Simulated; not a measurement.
# C9H21O3STa at 8 levels of theory: results, times and hardware

C9H21O3STa has 35 atoms, and is taken here as neutral and with spin multiplicity 1. A run at the CCSD(T)/def2-SVP level (323 basis functions) finished in 32 s, on one NVIDIA H100 GPU and 2 threads of an AMD EPYC 7R13 (Zen 3), building on an earlier run. Every run below took under a minute.

Neighbour distances include: Ta–S 2.20 Å, Ta–O 1.90 Å, C–O 1.43 Å, C–C 1.53 Å. Single points, computed with an electronic-structure code. Settings: no search from other starts; core potential; started from an earlier run. Each one ran with one NVIDIA H100 GPU and 2 threads of an AMD EPYC 7R13 (Zen 3).

| Method | Basis | Energy (hartree) | Correlation energy (hartree) | HOMO–LUMO gap (eV) | Dipole (D) | Wall time | Notes |
| --- | --- | --- | --- | --- | --- | --- | --- |
| PBE-D4 | def2-TZVP (575 functions) | −1036.14180 | – | 4.26 | – | 3.2 s | density fitting |
| r²SCAN-D4 | def2-TZVP (575 functions) | −1036.67038 | – | 4.64 | 2.03 | 6.5 s | density fitting; also forces |
| BHLYP-D4 | def2-TZVP (575 functions) | −1036.54318 | – | 8.14 | – | 3.5 s | density fitting |
| PBE0-D4 | def2-TZVP (575 functions) | −1036.17480 | – | 6.19 | – | 4.0 s | density fitting |
| PBE-QIDH | def2-TZVP (575 functions) | −1035.85843 | – | – | – | 4.7 s | 17 frozen orbitals; density fitting |
| MP2 | def2-TZVP (575 functions) | −1034.79575 | −2.77475 | – | – | 4.9 s | 17 frozen orbitals |
| RPA@PBE | def2-TZVP (575 functions) | −1036.24875 | −4.40842 | – | – | 8.0 s | 17 frozen orbitals |
| CCSD(T) | def2-SVP (323 functions) | −1033.70637 | −2.48530 | – | – | 32 s | 17 frozen orbitals |

No ratio to PBE-D4/def2-TZVP is drawn for the higher levels, because of different settings or a start from an earlier run.

The CCSD(T)/def2-SVP run was launched with `dft run in.yaml --threads 2 --pin off --events-out ev --progress --plain --max-ram 22528MiB --backend cuda --devices 0, --max-vram 18GiB`.

Each time is the wall time of a single run on a shared host, where other jobs can slow it. Other jobs may have used the GPU too. The program was a development build of December 2026, and later builds may differ in speed. Results belong to these settings; their convergence is not shown here.
